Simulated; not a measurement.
# Timings for CH7BSiZn: r²SCAN, CCSD(T) and more

CH7BSiZn has 11 atoms, and is taken here as neutral and with spin multiplicity 1. A run at the CCSD(T)/def2-SVP level (112 basis functions) took 38 s, on 2 threads of an AMD EPYC (Zen 3).

Neighbour distances include: Zn–B 2.38 Å, Si–C 1.88 Å, B–C 1.57 Å, Si–H 1.50 Å. Single points, run with an electronic-structure code. Hardware for each run: 2 threads of an AMD EPYC (Zen 3).

| Method | Basis | Energy (hartree) | Correlation energy (hartree) | HOMO–LUMO gap (eV) | Dipole (D) | Wall time | Notes |
| --- | --- | --- | --- | --- | --- | --- | --- |
| PBE0 | def2-TZVPD (231 functions) | −2135.59883 | – | 4.70 | 0.81 | 24 s | also forces |
| MP2 | def2-TZVPP (266 functions) | −2134.62224 | −1.25964 | – | – | 21 s | 12 frozen orbitals |
| CCSD(T) | def2-SVP (112 functions) | −2133.71272 | −0.76816 | – | – | 38 s | 12 frozen orbitals |

No ratio to PBE0/def2-TZVPD is drawn for MP2/def2-TZVPP or CCSD(T)/def2-SVP, since the runs differ in settings.

Another geometry was used too. Neighbour distances include: Zn–B 2.12 Å, Si–C 1.90 Å, B–C 1.59 Å, Si–H 1.47 Å. Single point, run with an electronic-structure code. Settings: def2-SVP (112 functions); no search from other starts. r²SCAN-D4 took 6.0 s on 2 threads of an AMD EPYC (Zen 3). Result: energy −2135.53538 hartree.

The CCSD(T)/def2-SVP run was launched with `dft run input.yaml --threads 2 --pin off --max-ram 4350MiB --events-out events.jsonl --progress --plain --runs-dir runs`.

Times are wall-clock times, each measured once on a shared host, where other jobs can slow it. The program was a development build of December 2026, and later builds may differ in speed. Unless noted, its times include a search for a lower state from other starts. Results belong to these settings; their convergence is not shown here.
